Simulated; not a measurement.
# What HF and r²SCAN cost for C2H7B2

C2H7B2 has 11 atoms, and is taken here with a charge of +1 and with spin multiplicity 1. A run at the r²SCAN-D4/def2-SVP level (91 basis functions) needed 1.6 s, on 2 threads of an Arm Neoverse V1.

Neighbour distances include: C–C 1.56 Å, B–C 1.53 to 1.80 Å, B–B 1.68 Å, C–H 1.08 to 1.10 Å. Single points, computed with an electronic-structure code. Hardware for each run: 2 threads of an Arm Neoverse V1.

| Method | Basis | Energy (hartree) | Wall time | Notes |
| --- | --- | --- | --- | --- |
| r²SCAN-D4 | def2-SVP (91 functions) | −129.59471 | 1.6 s | no search from other starts |
| HF | STO-3G (27 functions) | −127.31510 | 0.12 s |  |

No ratio is drawn from the two times, since the runs differ in settings.

The r²SCAN-D4/def2-SVP run was launched with `dft run input.yaml --threads 2 --pin off --max-ram 4350MiB --events-out events.jsonl --progress --plain --runs-dir runs`.

Each time is the wall time of a single run on a host shared with other jobs, which makes it rough. The times of the program are those of a development build of December 2026. Unless noted, its times include a search for a lower state from other starts. The results hold for the settings shown, and need not be converged.
